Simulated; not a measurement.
# Timings for BSiH5: PBE, CCSDT(Q) and more

BSiH5 has 7 atoms, and is taken here with a charge of +1 and with spin multiplicity 4, which need not be its ground state. A run at the CCSDT(Q)/cc-pVDZ level (57 basis functions) finished in 83 s, on 1 thread of an Arm Neoverse V1.

Neighbour distances: B–Si 2.10 Å, Si–H 1.48 to 1.49 Å, B–H 1.20 Å. Single points, run with an electronic-structure code. Settings: cc-pVDZ (57 functions); unrestricted. Each run used 1 thread of an Arm Neoverse V1.

| Method | Energy (hartree) | Correlation energy (hartree) | Wall time | Notes |
| --- | --- | --- | --- | --- |
| BLYP | −316.73253 | – | 3.9 s |  |
| PBE | −316.55960 | – | 4.0 s |  |
| r²SCAN | −316.71702 | – | 8.5 s |  |
| HF | −315.95673 | – | 1.2 s |  |
| B3LYP | −316.78042 | – | 4.4 s |  |
| PBE0 | −316.59024 | – | 2.5 s |  |
| ωB97M-V | −316.67783 | – | 11 s |  |
| B2PLYP | −316.57417 | – | 3.5 s | 6 frozen orbitals |
| RPA@PBE | −316.32496 | −0.39734 | 7.5 s | 6 frozen orbitals |
| CCSD(T) | −316.17485 | −0.21813 | 8.5 s | 6 frozen orbitals |
| CCSDT(Q) | −316.17752 | −0.22079 | 83 s | 6 frozen orbitals |

No ratio to PBE is drawn for the higher levels, because of searches for a lower state. CCSDT(Q) lies 2.67 millihartree below CCSD(T). The T1 diagnostic reaches 0.083, so coupled cluster is less dependable here than usual.

The CCSDT(Q) run was launched with `dft run in.yaml --threads 1 --pin off --events-out ev --progress --plain --max-ram 2393MiB`.

Times are wall-clock times, each measured once on a shared host, where other jobs can slow it. The times of the program are those of a development build of December 2026. Unless noted, its times include a search for a lower state from other starts. The results hold for the settings shown, and need not be converged.
